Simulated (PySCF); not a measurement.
# C5H9N2Tb at 2 levels of theory: results, times and hardware

C5H9N2Tb has 17 atoms, and is taken here with a charge of +1 and with spin multiplicity 1. A run at the r²SCAN level (173 basis functions) took 20 s in PySCF, on 4 threads of an Arm Neoverse V1, building on an earlier run. Every run below took under a minute.

Neighbour distances include: Tb–N 2.06 Å, Tb–C 2.53 to 2.57 Å, C–C 1.41 to 1.43 Å, Tb–H 2.72 to 2.74 Å. Single points with forces, computed with PySCF 2.14.0. Settings: Tb lcecp-2-SVP with ECP53, C def2-SVP, H def2-SVP, N def2-SVP (173 functions); density fitting; 7 f electrons in the core, outside the multiplicity; started from an earlier run. Each run used 4 threads of an Arm Neoverse V1.

| Method | Energy (hartree) | HOMO–LUMO gap (eV) | Wall time |
| --- | --- | --- | --- |
| BP86 | −348.52899 | 3.12 | 14 s |
| r²SCAN | −348.30197 | 3.50 | 20 s |

No cost ratio is given, because of a start from an earlier run.

The r²SCAN run was launched with `OMP_NUM_THREADS=4 python run.py`.

Times are wall-clock times, each measured once on a host shared with other jobs, which makes it rough. The results hold for the settings shown, and need not be converged.
